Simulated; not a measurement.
Cs2PbSnBr6 at 4 levels of theory: results, times and hardware

The system is a crystal of composition Cs2PbSnBr6. A run at the HSE06 level (10 atoms, 4×2×2 k mesh) took 4.3 min, on 4 threads of an AMD EPYC 7R43 (Zen 3).

Starting cell: 10 atoms, space group P4/mmm, edges of 5.894, 8.335 and 8.335 Å, angles of 90°, 40.95 Å³ per atom. Relaxations of cell and atoms, computed with an electronic-structure code. Settings: a 6×4×4 k mesh; no spin polarisation. Hardware for each run: 4 threads of an Intel Xeon at 2.5 GHz (Skylake/Cascade Lake).

Method  Basis        Relaxed volume (Å³/atom)  Gap (eV)  Wall time  Notes
PBE     PAW, 420 eV  42.13                     1.15      2.7 min    also fields on a grid
PBEsol  PAW, 420 eV  39.40                     0.75      2.8 min
r²SCAN  PAW, 500 eV  40.73                     1.25      3.7 min    also fields on a grid

No ratio to PBE is drawn for r²SCAN, since the runs differ in settings.

Another cell: 10 atoms, space group P4/mmm, edges of 5.822, 8.226 and 8.226 Å, angles of 90°, 39.40 Å³ per atom. Single points with forces, stress and bands on a path, computed with an electronic-structure code. Settings: plane waves to 420 eV with PAW; no spin polarisation.

Method  k mesh  Gap (eV)  Pressure (GPa)  Largest force (eV/Å)  Wall time  Hardware
PBEsol  6×4×4   0.75      0.0             0.002                 54 s       4 threads, Intel Xeon at 2.5 GHz (Skylake/Cascade Lake)
HSE06   4×2×2   1.32      1.3             0.026                 4.3 min    4 threads, AMD EPYC 7R43 (Zen 3)

No cost ratio is given, since the runs differ in hardware and settings.

The HSE06 run was launched with:
    dft run input.yaml --threads 4 --pin off --max-ram 10240MiB --backend cpu --events-out ev --progress --plain --runs-dir out

Each time is the wall time of a single run on a host shared with other jobs, which makes it rough. The times of the program are those of a development build of December 2026. Gaps are read on the k mesh, which can miss the band edges. Results belong to these settings; their convergence is not shown here.
